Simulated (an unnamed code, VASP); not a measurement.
# Timings for F: r²SCAN

The system is a crystal of composition F. A relaxation of cell and atoms at the r²SCAN level (1 atom, 28×28×28 k mesh) needed 8.1 min in VASP, with 1 MPI rank on an Intel Xeon Platinum 8375C (Ice Lake).

Starting cell: 1 atom, space group Fm-3m, edges of 2.354 Å, angles of 60°, 9.23 Å³ per atom. Relaxation of cell and atoms, computed with VASP 6.6.1. Settings: plane waves to 600 eV with PAW (F); a 28×28×28 k mesh; no spin polarisation. r²SCAN took 8.1 min with 1 MPI rank on an Intel Xeon Platinum 8375C (Ice Lake). Result: relaxed volume 9.11 Å³/atom, no gap.

The time of r²SCAN includes a first step with PBE, which took 40 s.

The cell is the same as at the start above. Single point with forces and stress, run with the unnamed code. Settings: plane waves to 360 eV with PAW with unfrozen cores; a 19×19×19 k mesh; no spin polarisation; PBEsol. Result: no gap, pressure 0.0 GPa.

Each step of the r²SCAN run was launched with `mpirun -np 1 vasp_std > vasp.out`.

Each time is the wall time of a single run on a shared host, where other jobs can slow it. Results belong to these settings; their convergence is not shown here.
